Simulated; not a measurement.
How long does r²SCAN take for C3H5BrF?

C3H5BrF (SMILES F[CH+]CCBr) has 10 atoms, and is taken here with a charge of +1 and with spin multiplicity 1. A run at the r²SCAN-D4/def2-SVP level (113 basis functions) took 1.8 s, on 2 threads of an Intel Xeon 6975P-C (Granite Rapids).

Neighbour distances: C–Br 1.97 Å, C–F 1.28 Å, C–C 1.43 to 1.52 Å, C–H 1.09 to 1.11 Å. Single points, run with an electronic-structure code. Each one ran with 2 threads of an Intel Xeon 6975P-C (Granite Rapids).

Method     Basis                     Energy (hartree)  Wall time  Notes
r²SCAN-D4  def2-SVP (113 functions)  −2790.37418       1.8 s      no search from other starts
HF         STO-3G (43 functions)     −2757.55189       0.24 s

No cost ratio is given, since the runs differ in settings.

The r²SCAN-D4/def2-SVP run was launched with:
    dft run input.yaml --threads 2 --pin off --max-ram 4350MiB --events-out events.jsonl --progress --plain --runs-dir runs

Each time is the wall time of a single run on a host shared with other jobs, which makes it rough. The times of the program are those of a development build of December 2026. Unless noted, its times include a search for a lower state from other starts. Results belong to these settings; their convergence is not shown here.
